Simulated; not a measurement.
# How long does CCSD(T) take for BSiNH4S?

BSiNH4S (SMILES S[SiH]1BN1) has 8 atoms, and is taken here as neutral and with spin multiplicity 3, which need not be its ground state. A run at the CCSD(T)/cc-pVDZ level (84 basis functions) finished in 85 s, on 1 thread of an Arm Neoverse V1. Every run below took under ten minutes.

Neighbour distances include: Si–S 2.13 Å, Si–N 1.75 Å, B–Si 1.92 Å, B–N 1.38 Å. Single points, computed with an electronic-structure code. Settings: cc-pVDZ (84 functions); unrestricted. Each one ran with 1 thread of an Arm Neoverse V1.

| Method | Energy (hartree) | Correlation energy (hartree) | Wall time | Notes |
| --- | --- | --- | --- | --- |
| BLYP | −769.50925 | – | 20 s |  |
| PBE | −769.12915 | – | 18 s |  |
| r²SCAN | −769.46126 | – | 47 s |  |
| HF | −767.79310 | – | 11 s |  |
| B3LYP | −769.59041 | – | 32 s |  |
| PBE0 | −769.19764 | – | 34 s |  |
| ωB97M-V | −769.46655 | – | 4.9 min |  |
| B2PLYP | −769.18966 | – | 41 s | 12 frozen orbitals |
| MP2 | −768.25147 | −0.45838 | 13 s | 12 frozen orbitals |
| CCSD(T) | −768.31551 | −0.52242 | 85 s | 12 frozen orbitals |

No ratio to PBE is drawn for the higher levels, because of different settings or searches for a lower state. MP2 gives 88 % of the correlation energy of CCSD(T).

The CCSD(T) run was launched with `dft run in.yaml --threads 1 --pin off --max-ram 2610MiB --events-out events.jsonl --progress --plain --runs-dir runs`.

Times are wall-clock times, each measured once on a host shared with other jobs, which makes it rough. The times of the program are those of a development build of December 2026. Unless noted, its times include a search for a lower state from other starts. Results belong to these settings; their convergence is not shown here.
